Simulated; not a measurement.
# The cost of calculations on GaSi2H4Cl

GaSi2H4Cl (SMILES [Cl][GaH-]1[SiH+][SiH2]1) has 8 atoms, and is taken here as neutral and with spin multiplicity 1. A run at the r²SCAN-D4/def2-SVP level (106 basis functions) needed 0.96 s, on 2 threads of an Intel Xeon 6975P-C (Granite Rapids). Every run below took under ten seconds.

Neighbour distances include: Ga–Cl 2.11 Å, Ga–Si 2.49 to 2.64 Å, Si–Si 2.31 Å, Ga–H 1.65 Å. Single points, computed with an electronic-structure code. Hardware for each run: 2 threads of an Intel Xeon 6975P-C (Granite Rapids).
- r²SCAN-D4 (def2-SVP, 106 functions; no search from other starts): 0.96 s; energy −2965.76885 hartree, HOMO–LUMO gap 2.16 eV
- HF (STO-3G, 49 functions): 0.26 s; energy −2928.96510 hartree

No cost ratio is given, since the runs differ in settings.

The r²SCAN-D4/def2-SVP run was launched with `dft run input.yaml --threads 2 --pin off --max-ram 4350MiB --events-out events.jsonl --progress --plain --runs-dir runs`.

Each time is the wall time of a single run on a shared host, where other jobs can slow it. The times of the program are those of a development build of December 2026. Unless noted, its times include a search for a lower state from other starts. Results belong to these settings; their convergence is not shown here.
